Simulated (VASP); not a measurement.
BaHOCl: results and run times by method

The system is a crystal of composition BaHOCl. A run at the r²SCAN level (16 atoms, 3×5×3 k mesh) finished in 11 min in VASP, with 1 MPI rank on an Intel Xeon Platinum 8488C (Sapphire Rapids).

Cell: 16 atoms, space group Pnma, edges of 7.481, 4.463 and 9.382 Å, angles of 90°, 19.58 Å³ per atom. Single points with forces, stress and field gradients, computed with VASP 6.6.1. Settings: a 3×5×3 k mesh.

Method   Basis                          Gap (eV)  Pressure (GPa)  Largest force (eV/Å)  Wall time  Hardware                                                 Notes
PBE+SOC  PAW (Ba_sv, Cl, H, O), 520 eV  –         0.0             0.045                 4.7 min    1 × NVIDIA H100 + 1 MPI rank, AMD EPYC 7R13 (Zen 3)      noncollinear spin; also populations
r²SCAN   PAW (Ba_sv, Cl, H, O), 580 eV  5.52      −1.2            0.403                 11 min     1 MPI rank, Intel Xeon Platinum 8488C (Sapphire Rapids)  no spin polarisation

No ratio is drawn from the two times, since the runs differ in hardware and settings. The time of r²SCAN includes a first step with PBE, which took 3.2 min.

Each step of the r²SCAN run was launched with:
    mpirun -np 1 vasp_std > vasp.out

Times are wall-clock times, each measured once on a shared host, where other jobs can slow it. Other jobs may have used the GPU too. Gaps are read on the k mesh, which can miss the band edges. The results hold for the settings shown, and need not be converged.
